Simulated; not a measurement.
Timings for EuCl3: PBE, r²SCAN and more

The system is a periodic cell of composition EuCl3. A run at the r²SCAN level (8 atoms, 5×7×5 k mesh) needed 4.2 min, on 2 threads of an AMD EPYC 9R45 (Zen 5). Every run below took under five minutes.

Cell: 8 atoms, edges of 7.435, 4.223 and 7.486 Å, angles of 90°, 119.5° and 90°, 25.56 Å³ per atom. Single points with forces and stress, run with an electronic-structure code. Settings: spin-polarised.

Method  Basis                            k mesh  Gap (eV)  Pressure (GPa)  Largest force (eV/Å)  Net moment (μB)  Wall time  Hardware                          Notes
PBE     PAW, 420 eV                      4×4×4   none      0.6             0.140                 12.00            52 s       4 threads, Arm Neoverse V2        also populations
PBEsol  PAW with unfrozen cores, 260 eV  5×7×5   none      −2.3            0.190                 12.00            3.1 min    2 threads, AMD EPYC 9R45 (Zen 5)  also field gradients
r²SCAN  PAW, 500 eV                      5×7×5   0.08      −0.5            0.066                 12.00            4.2 min    2 threads, AMD EPYC 9R45 (Zen 5)  also populations and field gradients

No ratio to PBE is drawn for r²SCAN, since the runs differ in hardware and settings.

The r²SCAN run was launched with:
    dft run input.yaml --threads 2 --pin off --max-ram 5120MiB --backend cpu --events-out ev --progress --plain --runs-dir out

Times are wall-clock times, each measured once on a shared host, where other jobs can slow it. The program was a development build of December 2026, and later builds may differ in speed. With spin, its times can include a search for a lower state. Gaps are read on the k mesh, which can miss the band edges. Results belong to these settings; their convergence is not shown here.
